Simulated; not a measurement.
# The cost of calculations on BSiN2H5

BSiN2H5 (SMILES [H][Si-]=[NH+][BH-]=[NH2+]) has 9 atoms, and is taken here as neutral and with spin multiplicity 1. A run at the CCSD(T)/def2-TZVP level (160 basis functions) needed 20 s, on 2 threads of an AMD EPYC 7B13 (Zen 3). Every run below took under a minute.

Neighbour distances include: Si–N 1.73 Å, B–N 1.40 to 1.42 Å, Si–H 1.50 Å, N–H 1.00 to 1.02 Å. Single points, run with an electronic-structure code. Each one ran with 2 threads of an AMD EPYC 7B13 (Zen 3).
- r²SCAN-D4 (def2-SVP, 85 functions; no search from other starts): 1.1 s; energy −426.60506 hartree
- HF (STO-3G, 29 functions): 0.14 s; energy −420.42239 hartree

No ratio is drawn from the two times, since the runs differ in settings.

Another geometry was used too. Neighbour distances include: Si–N 1.74 Å, B–N 1.40 to 1.44 Å, Si–H 1.54 Å, N–H 1.01 to 1.02 Å. Single point, run with an electronic-structure code. Settings: def2-TZVP (160 functions). CCSD(T) (8 frozen orbitals) took 20 s on 2 threads of an AMD EPYC 7B13 (Zen 3). Result: energy −426.23236 hartree, correlation energy −0.67716 hartree.

The CCSD(T)/def2-TZVP run was launched with `dft run input.yaml --threads 2 --pin off --max-ram 4350MiB --events-out events.jsonl --progress --plain --runs-dir runs`.

Times are wall-clock times, each measured once on a host shared with other jobs, which makes it rough. The times of the program are those of a development build of December 2026. Unless noted, its times include a search for a lower state from other starts. Results belong to these settings; their convergence is not shown here.
